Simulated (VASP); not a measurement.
# How long does r²SCAN take for Zn3P2S8?

The system is a periodic cell of composition Zn3P2S8. A run at the r²SCAN level (26 atoms, 4×4×3 k mesh) needed 5.5 min in VASP, on one NVIDIA H100 GPU and 4 MPI ranks on an AMD EPYC 7R13 (Zen 3).

Cell: 26 atoms, space group P-4n2, edges of 7.906, 7.906 and 9.202 Å, angles of 90°, 22.12 Å³ per atom. Single points with forces, stress and field gradients, computed with VASP 6.6.1. Settings: a 4×4×3 k mesh; no spin polarisation.
- PBE (plane waves to 400 eV with PAW (P, S, Zn)): 2.9 min on one NVIDIA H100 GPU and 1 MPI rank on an AMD EPYC 7R13 (Zen 3); gap 2.43 eV, pressure −0.1 GPa, largest force 0.032 eV/Å
- r²SCAN (plane waves to 440 eV with PAW (P, S, Zn)): 5.5 min on one NVIDIA H100 GPU and 4 MPI ranks on an AMD EPYC 7R13 (Zen 3); gap 2.75 eV, pressure −2.2 GPa, largest force 0.302 eV/Å

No cost ratio is given, since the runs differ in hardware and settings. The time of r²SCAN includes a first step with PBE, which took 2.4 min. A busy host probably lengthened the runs of PBE and r²SCAN.

Each step of the r²SCAN run was launched with `mpirun -np 4 vasp_std > vasp.out`.

Each time is the wall time of a single run on a shared host, where other jobs can slow it. Other jobs may have used the GPU too. Gaps are read on the k mesh, which can miss the band edges. The results hold for the settings shown, and need not be converged.
